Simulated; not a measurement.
# What PBEsol and r²SCAN cost for ZrTa23O59

The system is a supercell of composition ZrTa23O59. A run at the r²SCAN level (83 atoms, 1×1×1 k mesh) needed 54 s, on 8 threads of an Arm Neoverse V2.

Cell: 83 atoms, edges of 13.272, 13.272 and 10.709 Å, angles of 90°, 90° and 50.9°, 17.63 Å³ per atom. Single points with forces, run with an electronic-structure code. Settings: a 1×1×1 k mesh; spin-polarised; total moment held. Each one ran with 8 threads of an Arm Neoverse V2.
- PBEsol (plane waves to 420 eV with PAW (an earlier set); started from an earlier run): 10 s; gap 0.21 eV, largest force 0.022 eV/Å, net moment 1.00 μB
- r²SCAN (plane waves to 500 eV with PAW (an earlier set)): 54 s; gap 0.58 eV, largest force 0.442 eV/Å, net moment 1.00 μB

No cost ratio is given, since the runs differ in settings.

The r²SCAN run was launched with `dft run input.yaml --threads 8 --pin off --max-ram 19783MiB --backend cpu --events-out ev --progress --plain --runs-dir out`.

Each time is the wall time of a single run on a shared host, where other jobs can slow it. The program was a development build of December 2026, and later builds may differ in speed. With spin, its times can include a search for a lower state. Gaps lie between the cell's highest filled and lowest empty level on the k mesh. The results hold for the settings shown, and need not be converged.
